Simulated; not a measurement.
# The cost of calculations on C4H6F2O4Ti

C4H6F2O4Ti has 17 atoms, and is taken here as neutral and with spin multiplicity 3, which need not be its ground state. A run at the PBE0-D4/def2-TZVP level (391 basis functions) finished in 3.7 min, on 4 threads of an Arm Neoverse V2. Every run below took under five minutes.

Neighbour distances include: Ti–F 1.73 Å, Ti–O 1.96 to 2.19 Å, Ti–C 2.43 to 2.44 Å, C–O 1.25 to 1.29 Å. Single points, run with an electronic-structure code. Settings: def2-TZVP (391 functions); unrestricted; no search from other starts. Each one ran with 4 threads of an Arm Neoverse V2.

| Method | Energy (hartree) | Wall time | Notes |
| --- | --- | --- | --- |
| PBE-D4 | −1505.64138 | 17 s | started from an earlier run |
| r²SCAN-D4 | −1506.20293 | 47 s | started from an earlier run |
| PBE0-D4 | −1505.62465 | 3.7 min |  |

No ratio to PBE-D4 is drawn for r²SCAN-D4 or PBE0-D4, because of different settings or a start from an earlier run.

The PBE0-D4 run was launched with `dft run in.yaml --threads 4 --pin off --events-out ev --progress --plain --max-ram 6963MiB`.

Times are wall-clock times, each measured once on a host shared with other jobs, which makes it rough. The times of the program are those of a development build of December 2026. The results hold for the settings shown, and need not be converged.
